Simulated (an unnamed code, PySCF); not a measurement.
How long does CCSD(T) take for CH9NOSi2?

CH9NOSi2 (SMILES CO[SiH2]N[SiH3]) has 14 atoms, and is taken here as neutral and with spin multiplicity 1. A run at the CCSD(T)/def2-TZVPP level (303 basis functions) finished in 25 min in the unnamed code, on 4 threads of an Arm Neoverse N1.

Neighbour distances include: Si–O 1.64 Å, Si–N 1.71 to 1.73 Å, C–O 1.41 Å, Si–H 1.48 to 1.49 Å. Single points, computed with the unnamed code. Each one ran with 4 threads of an Arm Neoverse N1.

Method     Basis                       Energy (hartree)  Correlation energy (hartree)  HOMO–LUMO gap (eV)  Dipole (D)  Wall time  Notes
PBE-D4     def2-TZVPP (303 functions)  −752.14137        –                             5.79                0.85        6.0 s      also forces
r²SCAN-D4  def2-TZVPP (303 functions)  −752.50660        –                             6.54                0.89        12 s       also forces
PBE0-D4    def2-TZVPP (303 functions)  −752.21594        –                             8.00                –           7.5 s
ωB97M-V    def2-TZVPP (303 functions)  −752.53234        –                             11.90               0.91        28 s       also forces
ωB97X-V    def2-TZVPP (303 functions)  −752.50965        –                             12.38               –           18 s
B2PLYP     def2-TZVPP (303 functions)  −752.28012        –                             –                   –           13 s       13 frozen orbitals
MP2        def2-QZVPP (581 functions)  −751.44044        −0.93792                      –                   –           63 s       13 frozen orbitals
CCSD(T)    def2-TZVPP (303 functions)  −751.43794        −0.96302                      –                   –           25 min     13 frozen orbitals

With matching settings and hardware, r²SCAN-D4/def2-TZVPP took about 1.9 times as long as PBE-D4/def2-TZVPP, and ωB97M-V/def2-TZVPP about 4.6 times. No ratio to PBE-D4/def2-TZVPP is drawn for the other higher levels, since the runs differ in settings.

Another geometry was used too. Neighbour distances include: Si–O 1.67 Å, Si–N 1.72 to 1.74 Å, C–O 1.40 Å, Si–H 1.49 to 1.50 Å. NMR calculations, run with PySCF 2.14.0 (with in-house routines). Settings: density fitting. Hardware for each run: 1 thread of an Arm Neoverse V2.

Method  Basis                     Mean C shielding (ppm)  Mean H shielding (ppm)  HOMO–LUMO gap (eV)  Notes
PBE     pcSseg-2 (320 functions)  126.9                   27.09                   5.67
PBE0    pcSseg-1 (144 functions)  134.5                   27.39                   8.25                continuum solvent, cyclohexane

The CCSD(T)/def2-TZVPP run was launched with:
    dft run in.yaml --threads 4 --pin off --events-out ev --progress --plain --max-ram 10444MiB

Times are wall-clock times, each measured once on a host shared with other jobs, which makes it rough. The unnamed code was a development build of December 2026, and later builds may differ in speed. Unless noted, its times include a search for a lower state from other starts. Results belong to these settings; their convergence is not shown here.
